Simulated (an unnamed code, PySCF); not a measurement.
# Timings for C4H4F2OS: r²SCAN, CCSD(T) and more

C4H4F2OS (SMILES C=C(C=O)SC(F)F) has 12 atoms, and is taken here as neutral and with spin multiplicity 1. A run at the CCSD(T)/def2-SVP level (136 basis functions) took 35 s in the unnamed code, on 4 threads of an Arm Neoverse V1.

Neighbour distances include: C–S 1.76 to 1.81 Å, C–F 1.34 Å, C–O 1.20 Å, C–C 1.34 to 1.48 Å. Single points, run with the unnamed code. Each run used 4 threads of an Arm Neoverse V1.

| Method | Basis | Energy (hartree) | Correlation energy (hartree) | Wall time | Notes |
| --- | --- | --- | --- | --- | --- |
| MP2 | def2-TZVPP (315 functions) | −826.74851 | −1.53186 | 11 s | 12 frozen orbitals |
| CCSD(T) | def2-SVP (136 functions) | −825.84513 | −1.28524 | 35 s | 12 frozen orbitals |

No cost ratio is given, since the runs differ in settings.

Another geometry was used too. Neighbour distances include: C–S 1.77 to 1.87 Å, C–F 1.34 to 1.39 Å, C–O 1.21 Å, C–C 1.35 to 1.52 Å. TDDFT calculation with polarisability, run with PySCF 2.14.0 (with in-house routines). Settings: def2-SVPD (208 functions); density fitting; ωB97X-D (5 singlets and 2 triplets). Result: lowest singlet excitation 3.80 eV, HOMO–LUMO gap 8.43 eV.

Another geometry was used too. Neighbour distances include: C–S 1.77 to 1.82 Å, C–F 1.35 Å, C–O 1.20 Å, C–C 1.33 to 1.47 Å. Single point, computed with the unnamed code. Settings: def2-SVP (136 functions); no search from other starts. r²SCAN-D4 took 2.1 s on 4 threads of an Arm Neoverse V1. Result: energy −827.20190 hartree.

The CCSD(T)/def2-SVP run was launched with `dft run input.yaml --threads 4 --pin off --max-ram 7830MiB --events-out events.jsonl --progress --plain --runs-dir runs`.

Each time is the wall time of a single run on a shared host, where other jobs can slow it. The unnamed code was a development build of December 2026, and later builds may differ in speed. Unless noted, its times include a search for a lower state from other starts. Results belong to these settings; their convergence is not shown here.
